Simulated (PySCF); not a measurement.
# What KT2 and MP2 cost for SiH4S4

SiH4S4 (SMILES S[Si](S)(S)S) has 9 atoms, and is taken here as neutral and with spin multiplicity 1. A run at the MP2/def2-SVP level (110 basis functions) needed 37 s in PySCF, on 1 thread of an Intel Xeon at 2.7 GHz. Every run below took under five minutes.

Neighbour distances: Si–S 2.13 Å, S–H 1.35 Å. Single points, computed with PySCF 2.14.0. Each run used 1 thread of an Intel Xeon at 2.7 GHz.

| Method | Basis | Energy (hartree) | Correlation energy (hartree) | HOMO–LUMO gap (eV) | Wall time | Notes |
| --- | --- | --- | --- | --- | --- | --- |
| HF | def2-SVP (110 functions) | −1880.91730 | – | 14.11 | 14 s | also forces |
| B3LYP | 6-31G* (103 functions) | −1884.77164 | – | 6.85 | 70 s | Cartesian functions; also forces |
| PBE0 | def2-SVP (110 functions) | −1883.52670 | – | 7.61 | 47 s | also forces |
| MP2 | def2-SVP (110 functions) | −1881.53609 | −0.61879 | – | 37 s | 25 frozen orbitals; also forces |
| CCSD(T) | STO-3G (49 functions) | −1860.88963 | −0.16926 | – | 2.3 s | 25 frozen orbitals |

With matching settings and hardware, MP2/def2-SVP took about 0.78 times as long as PBE0/def2-SVP. A ratio under one can come from fewer iterations or a quieter host. No ratio to PBE0/def2-SVP is drawn for CCSD(T)/STO-3G, since the runs differ in settings.

Another geometry was used too. Neighbour distances: Si–S 2.14 Å, S–H 1.35 Å. NMR calculations, computed with PySCF 2.14.0 (with in-house routines). Settings: pcSseg-1 (140 functions); density fitting. Each run used 1 thread of an Intel Xeon at 2.5 GHz.

| Method | Mean H shielding (ppm) | HOMO–LUMO gap (eV) | Wall time | Notes |
| --- | --- | --- | --- | --- |
| KT2 | 29.40 | 5.12 | 40 s |  |
| PBE0 | 29.57 | 7.33 | 48 s | also field gradients and fields on a grid |

No ratio is drawn from the two times, since the runs differ in settings.

The MP2/def2-SVP run was launched with `OMP_NUM_THREADS=1 python input.py`.

Each time is the wall time of a single run on a shared host, where other jobs can slow it. The results hold for the settings shown, and need not be converged.
